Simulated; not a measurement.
What HF and r²SCAN cost for GeSiCl2

GeSiCl2 (SMILES [Cl][Ge]1[Si][Cl]->1) has 4 atoms, and is taken here as neutral and with spin multiplicity 3, which need not be its ground state. A run at the r²SCAN-D4/def2-SVP level (86 basis functions) took 12 s, on 1 thread of an AMD EPYC (Zen 3). Every run below took under a minute.

Neighbour distances: Ge–Cl 2.20 to 2.40 Å, Ge–Si 2.55 Å, Si–Cl 2.52 Å. Single points, run with an electronic-structure code. Settings: unrestricted. Hardware for each run: 1 thread of an AMD EPYC (Zen 3).

Method     Basis                    Energy (hartree)  Wall time  Notes
r²SCAN-D4  def2-SVP (86 functions)  −3286.17979       12 s       no search from other starts
HF         STO-3G (45 functions)    −3246.54162       2.4 s

No ratio is drawn from the two times, since the runs differ in settings.

The r²SCAN-D4/def2-SVP run was launched with:
    dft run input.yaml --threads 1 --pin off --max-ram 2610MiB --events-out events.jsonl --progress --plain --runs-dir runs

Each time is the wall time of a single run on a host shared with other jobs, which makes it rough. The program was a development build of December 2026, and later builds may differ in speed. Unless noted, its times include a search for a lower state from other starts. The results hold for the settings shown, and need not be converged.
